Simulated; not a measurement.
Timings for GeN3H7: LDA, CCSD(T) and more

GeN3H7 (SMILES [NH2][GeH]([NH2])[NH2]) has 11 atoms, and is taken here as neutral and with spin multiplicity 1. A run at the CCSD(T)/def2-TZVPP level (239 basis functions) needed 1.8 min, on 4 threads of an Intel Xeon Platinum 8259CL (Cascade Lake).

Neighbour distances: Ge–N 1.83 Å, Ge–H 1.54 Å, N–H 1.01 Å. Single points, run with an electronic-structure code. Hardware for each run: 4 threads of an Intel Xeon Platinum 8259CL (Cascade Lake).

Method        Basis                       Energy (hartree)  Correlation energy (hartree)  HOMO–LUMO gap (eV)  Dipole (D)  Wall time  Notes
LDA           def2-TZVPP (239 functions)  −2241.05292       –                             5.62                –           1.4 s
BLYP-D4       def2-TZVPP (239 functions)  −2245.60201       –                             5.43                –           2.2 s
B97M-V        def2-TZVPP (239 functions)  −2245.17803       –                             6.20                –           5.5 s
r²SCAN-D4     def2-TZVPP (239 functions)  −2245.49537       –                             6.57                1.18        4.1 s      also forces
CAM-B3LYP-D4  def2-TZVPP (239 functions)  −2245.65104       –                             10.11               –           3.4 s
HSE06-D4      def2-TZVPP (239 functions)  −2245.13730       –                             7.13                –           3.3 s
PBE0-D4       def2-TZVPP (239 functions)  −2245.14596       –                             7.91                –           2.8 s
B2PLYP        def2-TZVPP (239 functions)  −2245.09701       –                             –                   –           4.9 s      12 frozen orbitals
MP2           def2-QZVPP (470 functions)  −2244.18885       −1.22099                      –                   –           22 s       12 frozen orbitals
RPA@PBE       def2-TZVPP (239 functions)  −2244.29335       −1.43521                      –                   –           5.5 s      12 frozen orbitals
CCSD(T)       def2-TZVPP (239 functions)  −2243.88627       −0.96909                      –                   –           1.8 min    12 frozen orbitals

At the same numerical settings on the same kind of machine, B2PLYP/def2-TZVPP took about 3.5 times as long as LDA/def2-TZVPP, RPA@PBE/def2-TZVPP about 3.9 times and CCSD(T)/def2-TZVPP about 76 times. No ratio to LDA/def2-TZVPP is drawn for r²SCAN-D4/def2-TZVPP or MP2/def2-QZVPP, since the runs differ in settings.

The CCSD(T)/def2-TZVPP run was launched with:
    dft run in.yaml --threads 4 --pin off --events-out ev --progress --plain --max-ram 10444MiB

Each time is the wall time of a single run on a shared host, where other jobs can slow it. The times of the program are those of a development build of December 2026. Unless noted, its times include a search for a lower state from other starts. The results hold for the settings shown, and need not be converged.
